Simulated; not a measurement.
# What PBE and r²SCAN cost for Be2SeO4

The system is a crystal of composition Be2SeO4. A run at the r²SCAN level (7 atoms, 10×10×6 k mesh) needed 2.7 min, on 1 thread of an Arm Neoverse N1. Every run below took under ten minutes.

Cell: 7 atoms, space group Cm, edges of 5.222, 5.222 and 4.821 Å, angles of 97.3°, 97.3° and 33°, 10.14 Å³ per atom. Single points with forces and stress, run with an electronic-structure code. Settings: a 10×10×6 k mesh; no spin polarisation. Each one ran with 1 thread of an Arm Neoverse N1.

| Method | Basis | Gap (eV) | Pressure (GPa) | Largest force (eV/Å) | Wall time | Notes |
| --- | --- | --- | --- | --- | --- | --- |
| PBE | PAW, 420 eV | 1.96 | 0.0 | 0.004 | 7.5 min | also bands on a path, DOS, Bader charges, populations and fields on a grid |
| r²SCAN | PAW, 500 eV | 2.18 | −4.6 | 0.594 | 2.7 min |  |

No ratio is drawn from the two times, since the runs differ in settings.

The r²SCAN run was launched with `dft run input.yaml --threads 1 --pin off --max-ram 2560MiB --backend cpu --events-out ev --progress --plain --runs-dir out`.

Times are wall-clock times, each measured once on a shared host, where other jobs can slow it. The times of the program are those of a development build of December 2026. Gaps are read on the k mesh, which can miss the band edges. The results hold for the settings shown, and need not be converged.
